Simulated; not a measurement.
# What PBEsol and HSE06 cost for Ca7PbS8

The system is a periodic cell of composition Ca7PbS8. A run at the HSE06 level (64 atoms, 1×1×1 shifted k mesh) needed 55 s, on one NVIDIA H100 GPU and 4 threads of an AMD EPYC 7R13 (Zen 3). Every run below took under a minute.

Cell: 64 atoms, space group Cm, edges of 11.352 Å, angles of 90°, 22.86 Å³ per atom. Single point with forces, populations, fields on a grid and analysis of states, computed with an electronic-structure code. Settings: plane waves to 420 eV with PAW; a 1×1×1 shifted k mesh; no spin polarisation; symmetry off. HSE06 took 55 s on one NVIDIA H100 GPU and 4 threads of an AMD EPYC 7R13 (Zen 3). Result: gap 3.56 eV, largest force 0.032 eV/Å.

Starting cell: 64 atoms, space group P1, edges of 11.330 Å, angles of 90°, 22.73 Å³ per atom. Relaxation of the atoms and part of the cell, computed with an electronic-structure code. Further output: populations. Settings: plane waves to 420 eV with PAW; a 1×1×1 shifted k mesh; no spin polarisation; symmetry off. PBEsol took 14 s on one NVIDIA H100 GPU and 4 threads of an AMD EPYC 7R13 (Zen 3). Result: relaxed volume 22.86 Å³/atom, gap 2.58 eV.

The HSE06 run was launched with `dft run in.yaml --threads 4 --pin off --max-ram 61750MiB --runs-dir r --events-out ev --progress --plain --backend cuda --devices 0, --max-vram 37GiB`.

Times are wall-clock times, each measured once on a shared host, where other jobs can slow it. Other jobs may have used the GPU too. The times of the program are those of a development build of December 2026. Gaps are read on the k mesh, which can miss the band edges. Results belong to these settings; their convergence is not shown here.
